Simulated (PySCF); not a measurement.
# How long does B3LYP take for C4H8AlN?

C4H8AlN (SMILES C1#[N+][AlH2-][CH2]CC1) has 14 atoms, and is taken here as neutral and with spin multiplicity 1. An NMR calculation at the B3LYP/pcSseg-1 level (149 basis functions) took 14 s in PySCF, on 1 thread of an Arm Neoverse V2.

Neighbour distances include: Al–N 2.23 Å, Al–C 2.02 Å, C–N 1.16 Å, C–C 1.45 to 1.55 Å. NMR calculations, run with PySCF 2.14.0 (with in-house routines). Settings: pcSseg-1 (149 functions); density fitting.
- BLYP: 19 s on 1 thread of an Arm Neoverse V2; mean C shielding 121.8 ppm, mean H shielding 28.92 ppm, HOMO–LUMO gap 3.94 eV
- PBE: 19 s on 1 thread of an Arm Neoverse V2; mean C shielding 126.8 ppm, mean H shielding 28.69 ppm, HOMO–LUMO gap 3.94 eV
- B3LYP: 14 s on 1 thread of an Arm Neoverse V2; mean C shielding 126.1 ppm, mean H shielding 29.05 ppm, HOMO–LUMO gap 5.77 eV
- PBE0: 15 s on 1 thread of an Arm Neoverse V1; mean C shielding 131.7 ppm, mean H shielding 28.90 ppm, HOMO–LUMO gap 6.22 eV

With matching settings and hardware, B3LYP took about 0.72 times as long as PBE. A ratio under one can come from fewer iterations or a quieter host. No ratio to PBE is drawn for PBE0, since the runs differ in hardware.

Times are wall-clock times, each measured once on a shared host, where other jobs can slow it. The results hold for the settings shown, and need not be converged.
